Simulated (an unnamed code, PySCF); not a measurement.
# C4H6 at 5 levels of theory: results, times and hardware

C4H6 (SMILES [CH2]C=[C+]C) has 10 atoms, and is taken here with a charge of +1 and with spin multiplicity 2. A run at the B3LYP-D3(BJ)/def2-TZVP level (160 basis functions) finished in 8.6 s in PySCF, on 1 thread of an Arm Neoverse V2.

Neighbour distances: C–C 1.31 to 1.40 Å, C–H 1.09 to 1.12 Å. Single points, computed with PySCF 2.14.0 (with in-house routines). Settings: def2-TZVP (160 functions); unrestricted; density fitting. Hardware for each run: 1 thread of an Arm Neoverse V2.
- LDA: 8.6 s; energy −154.19626 hartree
- BLYP-D3(BJ): 12 s; energy −155.61958 hartree
- B3LYP-D3(BJ): 8.6 s; energy −155.69310 hartree
- PBE0-D3(BJ): 9.1 s; energy −155.48291 hartree

With matching settings and hardware, PBE0-D3(BJ) took about 1.1 times as long as LDA.

Another geometry was used too. Neighbour distances: C–C 1.31 to 1.38 Å, C–H 1.07 to 1.11 Å. Single point, computed with the unnamed code. Settings: def2-SVP (86 functions); unrestricted; no search from other starts; r²SCAN-D4 on 2 threads of an Arm Neoverse V1. Result: energy −155.40612 hartree.

The r²SCAN-D4/def2-SVP run was launched with `dft run input.yaml --threads 2 --pin off --max-ram 4350MiB --events-out events.jsonl --progress --plain --runs-dir runs`.

Each time is the wall time of a single run on a host shared with other jobs, which makes it rough. The results hold for the settings shown, and need not be converged.
